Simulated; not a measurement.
How long does r²SCAN take for ScAg3B2?

The system is a crystal of composition ScAg3B2. A run at the r²SCAN level (6 atoms, 12×12×6 k mesh) took 57 s, on 1 thread of an Arm Neoverse V2. Every run below took under five minutes.

Cell: 6 atoms, space group P-6m2, edges of 4.025, 4.025 and 6.621 Å, angles of 90°, 90° and 120°, 15.48 Å³ per atom. Single points with forces and stress, run with an electronic-structure code. Settings: a 12×12×6 k mesh; no spin polarisation. Each run used 1 thread of an Arm Neoverse V2.

Method  Basis        Gap (eV)  Pressure (GPa)  Largest force (eV/Å)  Wall time  Notes
PBE     PAW, 420 eV  none      0.0             0.002                 2.1 min    also bands on a path, DOS, Bader charges, populations and fields on a grid
r²SCAN  PAW, 500 eV  none      −1.5            0.126                 57 s

No ratio is drawn from the two times, since the runs differ in settings.

The r²SCAN run was launched with:
    dft run input.yaml --threads 1 --pin off --max-ram 2560MiB --backend cpu --events-out ev --progress --plain --runs-dir out

Times are wall-clock times, each measured once on a shared host, where other jobs can slow it. The program was a development build of December 2026, and later builds may differ in speed. Results belong to these settings; their convergence is not shown here.
